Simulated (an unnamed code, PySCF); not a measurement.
# How long does PBE0 take for C3H7N3Si?

C3H7N3Si (SMILES [SiH3]Cc1ncn[nH]1) has 14 atoms, and is taken here as neutral and with spin multiplicity 1. An NMR calculation at the PBE0/pcSseg-1 level (161 basis functions) finished in 38 s in PySCF, on 1 thread of an Intel Xeon at 2.5 GHz.

Neighbour distances include: Si–C 1.92 Å, N–N 1.35 Å, C–N 1.31 to 1.35 Å, C–C 1.47 Å. Single points, computed with the unnamed code. Each one ran with 4 threads of an Arm Neoverse V1.

| Method | Basis | Energy (hartree) | Notes |
| --- | --- | --- | --- |
| r²SCAN-D4 | def2-SVP (137 functions) | −571.78273 | no search from other starts |
| HF | STO-3G (46 functions) | −563.10390 |  |

Another geometry was used too. Neighbour distances include: Si–C 1.90 Å, N–N 1.34 Å, C–N 1.32 to 1.36 Å, C–C 1.48 Å. NMR calculation, run with PySCF 2.14.0 (with in-house routines). Settings: pcSseg-1 (161 functions); density fitting. PBE0 took 38 s on 1 thread of an Intel Xeon at 2.5 GHz. Result: mean C shielding 77.0 ppm, mean H shielding 26.51 ppm, HOMO–LUMO gap 7.52 eV.

The r²SCAN-D4/def2-SVP run was launched with `dft run input.yaml --threads 4 --pin off --max-ram 7830MiB --events-out events.jsonl --progress --plain --runs-dir runs`.

Each time is the wall time of a single run on a shared host, where other jobs can slow it. Results belong to these settings; their convergence is not shown here.
